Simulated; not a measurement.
# What LDA and r²SCAN cost for HfV2

The system is a crystal of composition HfV2. A relaxation of cell and atoms at the r²SCAN level (6 atoms, 8×8×8 k mesh) took 11 s, on 4 threads of an AMD EPYC 9R45 (Zen 5).

Starting cell: 6 atoms, space group Fd-3m, edges of 5.241 Å, angles of 60°, 16.97 Å³ per atom. Relaxations of cell and atoms, computed with an electronic-structure code. Settings: no spin polarisation.
- LDA (plane waves to 420 eV with PAW; 6×6×6 mesh): 63 s on 1 thread of an Arm Neoverse N1; relaxed volume 15.14 Å³/atom, no gap
- PBEsol (plane waves to 420 eV with PAW; 6×6×6 mesh): 66 s on 1 thread of an Arm Neoverse N1; relaxed volume 15.68 Å³/atom, no gap
- r²SCAN (plane waves to 500 eV with PAW; 8×8×8 mesh): 11 s on 4 threads of an AMD EPYC 9R45 (Zen 5); relaxed volume 16.15 Å³/atom, no gap

No ratio to LDA is drawn for r²SCAN, since the runs differ in hardware and settings.

The r²SCAN run was launched with `dft run input.yaml --threads 4 --pin off --max-ram 10240MiB --backend cpu --events-out ev --progress --plain --runs-dir out`.

Times are wall-clock times, each measured once on a host shared with other jobs, which makes it rough. The program was a development build of December 2026, and later builds may differ in speed. Results belong to these settings; their convergence is not shown here.
